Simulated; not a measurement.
# Cs3Hg3P2 at 2 levels of theory: results, times and hardware

The system is a crystal of composition Cs3Hg3P2. A run at the r²SCAN level (8 atoms, 6×6×6 k mesh) finished in 2.1 min, on 1 thread of an Intel Xeon Platinum 8259CL (Cascade Lake). Every run below took under five minutes.

Cell: 8 atoms, space group R-3m, edges of 7.647 Å, angles of 108.5°, 44.49 Å³ per atom. Single points with forces and stress, computed with an electronic-structure code. Settings: no spin polarisation. Each run used 1 thread of an Intel Xeon Platinum 8259CL (Cascade Lake).
- PBE (plane waves to 420 eV with PAW; 3×3×3 mesh): 14 s; no gap, pressure 0.1 GPa, largest force 0.023 eV/Å
- r²SCAN (plane waves to 500 eV with PAW; 6×6×6 mesh): 2.1 min; no gap, pressure −0.6 GPa, largest force 0.164 eV/Å

No ratio is drawn from the two times, since the runs differ in settings.

The r²SCAN run was launched with `dft run input.yaml --threads 1 --pin off --max-ram 2560MiB --backend cpu --events-out ev --progress --plain --runs-dir out`.

Times are wall-clock times, each measured once on a shared host, where other jobs can slow it. The times of the program are those of a development build of December 2026. Results belong to these settings; their convergence is not shown here.
